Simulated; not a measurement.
# Ba3Hf4Ti: results and run times by method

The system is a crystal of composition Ba3Hf4Ti. A run at the r²SCAN level (8 atoms, 6×6×6 k mesh) finished in 51 s, on 1 thread of an Intel Xeon 6975P-C (Granite Rapids). Every run below took under a minute.

Starting cell: 8 atoms, space group R-3m, edges of 6.651 Å, angles of 67.2°, 30.03 Å³ per atom. Relaxation of cell and atoms, run with an electronic-structure code. Settings: plane waves to 420 eV with PAW; a 3×3×3 k mesh; no spin polarisation. PBE took 28 s on 1 thread of an Intel Xeon 6975P-C (Granite Rapids). Result: relaxed volume 27.93 Å³/atom, no gap.

Another cell: 8 atoms, space group R-3m, edges of 6.861 Å, angles of 58.7°, 27.69 Å³ per atom. Single point with forces and stress, computed with an electronic-structure code. Settings: plane waves to 500 eV with PAW; a 6×6×6 k mesh; no spin polarisation. r²SCAN took 51 s on 1 thread of an Intel Xeon 6975P-C (Granite Rapids). Result: no gap, pressure −0.6 GPa.

The r²SCAN run was launched with `dft run input.yaml --threads 1 --pin off --max-ram 2560MiB --backend cpu --events-out ev --progress --plain --runs-dir out`.

Times are wall-clock times, each measured once on a host shared with other jobs, which makes it rough. The times of the program are those of a development build of December 2026. The results hold for the settings shown, and need not be converged.
